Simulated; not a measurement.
# What HF and r²SCAN cost for CH6BFMgSi

CH6BFMgSi has 11 atoms, and is taken here as neutral and with spin multiplicity 1. A run at the r²SCAN-D4/def2-SVP level (108 basis functions) took 2.4 s, on 2 threads of an Arm Neoverse V1. Every run below took under ten seconds.

Neighbour distances include: Mg–Si 2.57 Å, Mg–F 1.76 Å, Si–C 1.93 Å, Mg–C 2.44 Å. No bond of normal length joins CH4BFMgSi, H and H, which come within 0.81 Å. Single points, computed with an electronic-structure code. Each run used 2 threads of an Arm Neoverse V1.
- r²SCAN-D4 (def2-SVP, 108 functions; no search from other starts): 2.4 s; energy −655.45348 hartree
- HF (STO-3G, 39 functions): 0.18 s; energy −645.82931 hartree

No cost ratio is given, since the runs differ in settings.

The r²SCAN-D4/def2-SVP run was launched with `dft run input.yaml --threads 2 --pin off --max-ram 4350MiB --events-out events.jsonl --progress --plain --runs-dir runs`.

Each time is the wall time of a single run on a shared host, where other jobs can slow it. The times of the program are those of a development build of December 2026. Unless noted, its times include a search for a lower state from other starts. Results belong to these settings; their convergence is not shown here.
